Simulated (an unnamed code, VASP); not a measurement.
# The cost of calculations on Ge2TeS

The system is a crystal of composition Ge2TeS. A run at the HSE06 level (4 atoms, 4×4×4 k mesh) finished in 17 min in VASP, with 4 MPI ranks on an Intel Xeon Platinum 8559C (Emerald Rapids).

Cell: 4 atoms, space group P4/mmm, edges of 4.043, 4.043 and 5.739 Å, angles of 90°, 23.45 Å³ per atom. Single points with forces and stress, computed with VASP 6.6.1. Settings: no spin polarisation.

| Method | Basis | k mesh | Gap (eV) | Pressure (GPa) | Wall time | Hardware | Notes |
| --- | --- | --- | --- | --- | --- | --- | --- |
| PBE | PAW (Ge_d, S, Te), 500 eV | 4×4×2 | 0.11 | 1.3 | 16 s | 1 MPI rank, AMD EPYC (Zen 5) | also fields on a grid |
| r²SCAN | PAW (Ge_d, S, Te), 550 eV | 4×4×4 | 0.03 | −0.3 | 84 s | 1 MPI rank, Intel Xeon |  |
| HSE06 | PAW (Ge_d, S, Te), 410 eV | 4×4×4 | 0.30 | −0.8 | 17 min | 4 MPI ranks, Intel Xeon Platinum 8559C (Emerald Rapids) |  |

No ratio to PBE is drawn for r²SCAN or HSE06, since the runs differ in hardware and settings. The times of r²SCAN and HSE06 include a first step with PBE, which took 25 s and 8.1 s.

The cell is the same as above. Single points with bands on a path, run with the unnamed code. Settings: no spin polarisation.

| Method | Basis | k mesh | Gap (eV) | Pressure (GPa) | Notes |
| --- | --- | --- | --- | --- | --- |
| PBE | PAW, 420 eV | 6×6×4 | none | 1.2 | also forces and stress |
| r²SCAN | PAW, 500 eV | 6×6×4 | none | 0.0 | also forces and stress |
| HSE06 | PAW, 420 eV | 4×4×4 | 0.30 | – | also Wannier functions |

No ratio to PBE is drawn for r²SCAN or HSE06, since the runs differ in hardware or settings.

Starting cell: 4 atoms, space group P4/mmm, edges of 4.070, 4.070 and 5.785 Å, angles of 90°, 23.96 Å³ per atom. Relaxation of cell and atoms, computed with VASP 6.6.1. Settings: plane waves to 600 eV with PAW (Ge_d, S, Te); a 6×6×4 k mesh; no spin polarisation. r²SCAN took 9.9 min with 1 MPI rank on an Intel Xeon Platinum 8488C (Sapphire Rapids). Result: relaxed volume 23.44 Å³/atom, gap 0.05 eV.

The time of r²SCAN includes a first step with PBE, which took 50 s.

Each step of the HSE06 (VASP) run was launched with `mpirun -np 4 vasp_std > vasp.out`.

Times are wall-clock times, each measured once on a shared host, where other jobs can slow it. The unnamed code was a development build of December 2026. Gaps are read on the k mesh, which can miss the band edges. The results hold for the settings shown, and need not be converged.
